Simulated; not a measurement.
# The cost of calculations on Pb8Te3Se5

The system is a periodic cell of composition Pb8Te3Se5. A run at the r²SCAN level (64 atoms, 1×1×1 shifted k mesh) finished in 12 s, on one NVIDIA H100 GPU and 4 threads of an AMD EPYC 7R13 (Zen 3).

Cell: 64 atoms, edges of 12.471 Å, angles of 90°, 30.31 Å³ per atom. Single point with forces, populations and analysis of states, run with an electronic-structure code. Settings: plane waves to 500 eV with PAW; a 1×1×1 shifted k mesh; no spin polarisation; symmetry off. r²SCAN took 12 s on one NVIDIA H100 GPU and 4 threads of an AMD EPYC 7R13 (Zen 3). Result: gap 1.27 eV, largest force 0.023 eV/Å.

Starting cell: 64 atoms, edges of 12.458 Å, angles of 90°, 30.21 Å³ per atom. Relaxation of the atoms and part of the cell, run with an electronic-structure code. Further output: populations and fields on a grid. Settings: plane waves to 420 eV with PAW; a 1×1×1 shifted k mesh; no spin polarisation; symmetry off. PBEsol took 14 s on one NVIDIA H100 GPU and 4 threads of an AMD EPYC 7R13 (Zen 3). Result: relaxed volume 30.31 Å³/atom, gap 1.00 eV.

The r²SCAN run was launched with `dft run in.yaml --threads 4 --pin off --max-ram 42750MiB --runs-dir r --events-out ev --progress --plain --backend cuda --devices 0, --max-vram 37GiB`.

Times are wall-clock times, each measured once on a shared host, where other jobs can slow it. Other jobs may have used the GPU too. The times of the program are those of a development build of December 2026. Gaps are read on the k mesh, which can miss the band edges. Results belong to these settings; their convergence is not shown here.
